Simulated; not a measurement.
# What PBE and CCSD(T) cost for C2H8GaP

C2H8GaP has 12 atoms, and is taken here as neutral and with spin multiplicity 1. A run at the CCSD(T)/def2-TZVP level (195 basis functions) needed 60 s, on 4 threads of an Arm Neoverse V2, building on an earlier run. Every run below took under five minutes.

Neighbour distances: Ga–P 2.33 Å, Ga–C 1.97 Å, P–H 1.43 Å, C–H 1.10 Å. Single points, computed with an electronic-structure code. Settings: no search from other starts. Each run used 4 threads of an Arm Neoverse V2.

| Method | Basis | Energy (hartree) | Correlation energy (hartree) | HOMO–LUMO gap (eV) | Dipole (D) | Wall time | Notes |
| --- | --- | --- | --- | --- | --- | --- | --- |
| BLYP-D4 | def2-TZVP (195 functions) | −2347.31513 | – | 3.94 | – | 1.8 s | started from an earlier run |
| PBE-D4 | def2-TZVP (195 functions) | −2346.72320 | – | 4.05 | 1.37 | 2.0 s | started from an earlier run; also forces |
| r²SCAN-D4 | def2-TZVP (195 functions) | −2347.19994 | – | 4.50 | – | 3.5 s | started from an earlier run |
| HF | 6-31G (74 functions) | −2343.97854 | – | 10.91 | – | 0.45 s |  |
| HSE06-D4 | def2-TZVP (195 functions) | −2346.79651 | – | 5.12 | – | 2.8 s | started from an earlier run |
| PBE0-D4 | def2-TZVP (195 functions) | −2346.81005 | – | 5.88 | – | 2.6 s | started from an earlier run |
| ωB97X-V | def2-TZVP (195 functions) | −2347.03312 | – | 9.98 | – | 7.0 s | started from an earlier run |
| PBE-QIDH | def2-TZVP (195 functions) | −2346.36023 | – | – | – | 4.5 s | 16 frozen orbitals; started from an earlier run |
| RPA@PBE | def2-TZVP (195 functions) | −2345.59349 | −1.22350 | – | – | 3.7 s | 16 frozen orbitals; started from an earlier run |
| CCSD(T) | def2-TZVP (195 functions) | −2345.23866 | −0.80773 | – | – | 60 s | 16 frozen orbitals; started from an earlier run |

No ratio to PBE-D4/def2-TZVP is drawn for the higher levels, since the runs differ in settings.

The CCSD(T)/def2-TZVP run was launched with `dft run in.yaml --threads 4 --pin off --events-out ev --progress --plain --max-ram 3916MiB`.

Times are wall-clock times, each measured once on a shared host, where other jobs can slow it. The program was a development build of December 2026, and later builds may differ in speed. Results belong to these settings; their convergence is not shown here.
